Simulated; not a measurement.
# What SVWN5 and r²SCAN cost for SnSiH4O2

SnSiH4O2 (SMILES [OH][Sn][O][SiH3]) has 8 atoms, and is taken here as neutral and with spin multiplicity 3, which need not be its ground state. A run at the r²SCAN-D4/def2-SVP level (92 basis functions) took 3.9 s, on 2 threads of an Arm Neoverse V2. Every run below took under ten seconds.

Neighbour distances: Sn–O 1.97 to 1.99 Å, Si–O 1.63 Å, Si–H 1.49 to 1.50 Å, O–H 0.96 Å. Single point with forces, computed with an electronic-structure code. Settings: STO-3G (50 functions); unrestricted. SVWN5 took 2.2 s on 4 threads of an Arm Neoverse V2. Result: energy −6394.05852 hartree, dipole 0.88 D.

Another geometry was used too. Neighbour distances: Sn–O 2.00 to 2.02 Å, Si–O 1.65 Å, Si–H 1.49 to 1.51 Å, O–H 0.97 Å. Single point, run with an electronic-structure code. Settings: def2-SVP (92 functions); unrestricted; no search from other starts; core potential. r²SCAN-D4 took 3.9 s on 2 threads of an Arm Neoverse V2. Result: energy −656.36390 hartree.

The r²SCAN-D4/def2-SVP run was launched with `dft run input.yaml --threads 2 --pin off --max-ram 5220MiB --events-out events.jsonl --progress --plain --runs-dir runs`.

Each time is the wall time of a single run on a shared host, where other jobs can slow it. The times of the program are those of a development build of December 2026. Unless noted, its times include a search for a lower state from other starts. The results hold for the settings shown, and need not be converged.
